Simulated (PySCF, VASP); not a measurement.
# How long does G₀W₀@PBE0 take for SiH2BrCl?

The system is SiH2BrCl in a periodic box. A run at the G₀W₀@PBE0 level (5 atoms, 1×1×1 k mesh) needed 21 s in PySCF, on 2 threads of an Arm Neoverse V2, building on an earlier run.

Cell: 5 atoms, edges of 12.000 Å, angles of 90°. Single points, computed with PySCF 2.14.0. Settings: Gaussian basis 6-31g* (all-electron); a 1×1×1 k mesh; no spin polarisation; integrals read from an earlier run. Hardware for each run: 2 threads of an Arm Neoverse V2.
- RPA@PBE (19 frozen bands; time includes a second solve with a finite-size correction): 25 s; correlation energy −3.781 eV/atom
- G₀W₀@PBE0 (19 frozen bands): 21 s; gap 12.50 eV

No ratio is drawn from the two times, because of a start from an earlier run. The 12.50 eV of G₀W₀@PBE0 is a quasiparticle gap; its starting point has 8.35 eV.

The cell is the same as above. Single points with forces and stress, run with VASP 6.6.1. Settings: plane waves to 520 eV with PAW (Br, Cl, H, Si); a 1×1×1 k mesh; no spin polarisation. Each run used 1 MPI rank on an Intel Xeon Platinum 8375C (Ice Lake).
- PBE: gap 5.96 eV, largest force 0.235 eV/Å
- SCAN: gap 6.67 eV, largest force 0.115 eV/Å
- B3LYP-D4 (PRECFOCK = Fast; also fields on a grid): gap 7.60 eV, largest force 0.340 eV/Å

From PBE to B3LYP-D4 the gap goes from 5.96 to 7.60 eV.

The starting cell is the same as above. Relaxation of the atoms, run with VASP 6.6.1. Settings: plane waves to 520 eV with PAW (Br, Cl, H, Si); a 1×1×1 k mesh; no spin polarisation. SCAN-D4 result: gap 6.71 eV.

The G₀W₀@PBE0 run was launched with `OMP_NUM_THREADS=2 python -u run.py > log`.

Each time is the wall time of a single run on a shared host, where other jobs can slow it. Gaps lie between the cell's highest filled and lowest empty level on the k mesh. Results belong to these settings; their convergence is not shown here.
